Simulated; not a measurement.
# Zr7BO15: results and run times by method

The system is a supercell of composition Zr7BO15. A run at the HSE06 level (23 atoms, 1×1×1 shifted k mesh) finished in 26 s, on 8 threads of an Intel Xeon Platinum 8259CL (Cascade Lake), building on an earlier run.

Cell: 23 atoms, edges of 7.358 Å, angles of 121°, 121° and 88.2°, 12.05 Å³ per atom. Single points with forces, computed with an electronic-structure code. Settings: a 1×1×1 shifted k mesh; spin-polarised; total moment held. Hardware for each run: 8 threads of an Intel Xeon Platinum 8259CL (Cascade Lake).

| Method | Basis | Gap (eV) | Largest force (eV/Å) | Net moment (μB) | Wall time | Notes |
| --- | --- | --- | --- | --- | --- | --- |
| PBE | PAW (an earlier set), 550 eV | 0.91 | 0.035 | 1.00 | 4.1 s |  |
| r²SCAN | PAW (an earlier set), 500 eV | 1.23 | 0.189 | 1.00 | 8.2 s |  |
| HSE06 | PAW (an earlier set), 420 eV | 1.83 | 0.291 | 1.00 | 26 s | started from an earlier run; also populations, field gradients and analysis of states |

No ratio to PBE is drawn for r²SCAN or HSE06, since the runs differ in settings. At one k point in this cell, the results of HSE06 may be off.

The HSE06 run was launched with `dft run input.yaml --threads 8 --pin off --max-ram 18841MiB --backend cpu --events-out ev --progress --plain --runs-dir out`.

Each time is the wall time of a single run on a shared host, where other jobs can slow it. The times of the program are those of a development build of December 2026. With spin, its times can include a search for a lower state. Gaps lie between the cell's highest filled and lowest empty level on the k mesh. The 1×1×1 mesh is coarse, and a denser one would cost more. The results hold for the settings shown, and need not be converged.
